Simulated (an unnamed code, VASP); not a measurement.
# The cost of calculations on Au4CdAl2

The system is a crystal of composition Au4CdAl2. A relaxation of cell and atoms at the r²SCAN level (7 atoms, 4×4×4 k mesh) needed 5.1 min in the unnamed code, on 1 thread of an Intel Xeon Platinum 8259CL (Cascade Lake).

Starting cell: 7 atoms, space group I-4, edges of 5.507, 5.507 and 6.422 Å, angles of 64.6°, 64.6° and 90°, 22.12 Å³ per atom. Relaxation of cell and atoms, run with the unnamed code. Settings: plane waves to 500 eV with PAW; a 4×4×4 k mesh; no spin polarisation. r²SCAN took 5.1 min on 1 thread of an Intel Xeon Platinum 8259CL (Cascade Lake). Result: relaxed volume 21.70 Å³/atom, no gap.

The starting cell is the same as at the start above. Relaxation of cell and atoms, run with VASP 6.6.1. Further output: populations. Settings: plane waves to 500 eV with PAW (Al, Au, Cd); a 4×4×4 k mesh; noncollinear spin; RPBE+U+SOC (U = 1 eV on Au). Result: relaxed volume 22.87 Å³/atom.

The r²SCAN run was launched with `dft run input.yaml --threads 1 --pin off --max-ram 2560MiB --backend cpu --events-out ev --progress --plain --runs-dir out`.

Each time is the wall time of a single run on a shared host, where other jobs can slow it. The unnamed code was a development build of December 2026, and later builds may differ in speed. Results belong to these settings; their convergence is not shown here.
